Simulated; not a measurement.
Timings for BNH4F2: r²SCAN and B3LYP

BNH4F2 has 8 atoms, and is taken here as neutral and with spin multiplicity 1. A geometry optimisation at the B3LYP-D4/def2-SVP level (76 basis functions) needed 23 s, on 1 thread of an Arm Neoverse V1. Every run below took under a minute.

Neighbour distances at the start include: B–F 1.34 Å, B–N 1.39 Å, F–H 0.93 Å, N–H 1.01 Å. No bond of normal length joins BNH3F and HF, which come within 1.86 Å. Geometry optimisation, run with an electronic-structure code. Settings: def2-SVP (76 functions). B3LYP-D4 took 23 s on 1 thread of an Arm Neoverse V1. Result: energy −281.58420 hartree, dipole 3.10 D.

Neighbour distances at the start include: B–F 1.33 Å, B–N 1.48 Å, F–H 0.93 Å, N–H 1.01 to 1.02 Å. No bond of normal length joins BNH3F and HF, which come within 2.25 Å. Geometry optimisation, computed with an electronic-structure code. Settings: def2-SVP (76 functions). r²SCAN-D4 took 11 s on 2 threads of an Intel Xeon Platinum 8488C (Sapphire Rapids). Result: energy −281.44128 hartree, dipole 3.98 D.

The B3LYP-D4 run was launched with:
    dft run input.yaml --threads 1 --pin off --max-ram 2048MiB --backend cpu --events-out ev --progress --plain --runs-dir out

Each time is the wall time of a single run on a shared host, where other jobs can slow it. The times of the program are those of a development build of December 2026. Unless noted, its times include a search for a lower state from other starts. Results belong to these settings; their convergence is not shown here.
